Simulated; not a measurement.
# What PBEsol and r²SCAN cost for GeSiO4

The system is a periodic cell of composition GeSiO4. A run at the r²SCAN level (72 atoms, 1×1×1 shifted k mesh) finished in 21 s, on one NVIDIA H100 GPU and 2 threads of an AMD EPYC 7R13 (Zen 3).

Cell: 72 atoms, space group P1, edges of 9.933, 9.944 and 11.096 Å, angles of 90°, 90° and 120°, 13.18 Å³ per atom. Single point with forces, populations and analysis of states, run with an electronic-structure code. Settings: plane waves to 500 eV with PAW; a 1×1×1 shifted k mesh; no spin polarisation; symmetry off. r²SCAN took 21 s on one NVIDIA H100 GPU and 2 threads of an AMD EPYC 7R13 (Zen 3). Result: gap 5.61 eV, largest force 0.270 eV/Å.

Starting cell: 72 atoms, space group P1, edges of 9.942, 9.942 and 11.132 Å, angles of 90°, 90° and 120°, 13.23 Å³ per atom. Relaxation of the atoms and part of the cell, run with an electronic-structure code. Further output: populations. Settings: plane waves to 420 eV with PAW; a 1×1×1 shifted k mesh; no spin polarisation; symmetry off. PBEsol took 34 s on one NVIDIA H100 GPU and 2 threads of an AMD EPYC 7R13 (Zen 3). Result: relaxed volume 13.18 Å³/atom, gap 4.85 eV.

The r²SCAN run was launched with `dft run in.yaml --threads 2 --pin off --max-ram 30400MiB --runs-dir r --events-out ev --progress --plain --backend cuda --devices 0, --max-vram 18GiB`.

Times are wall-clock times, each measured once on a host shared with other jobs, which makes it rough. Other jobs may have used the GPU too. The program was a development build of December 2026, and later builds may differ in speed. Gaps are read on the k mesh, which can miss the band edges. The 1×1×1 mesh is coarse, and a denser one would cost more. Results belong to these settings; their convergence is not shown here.
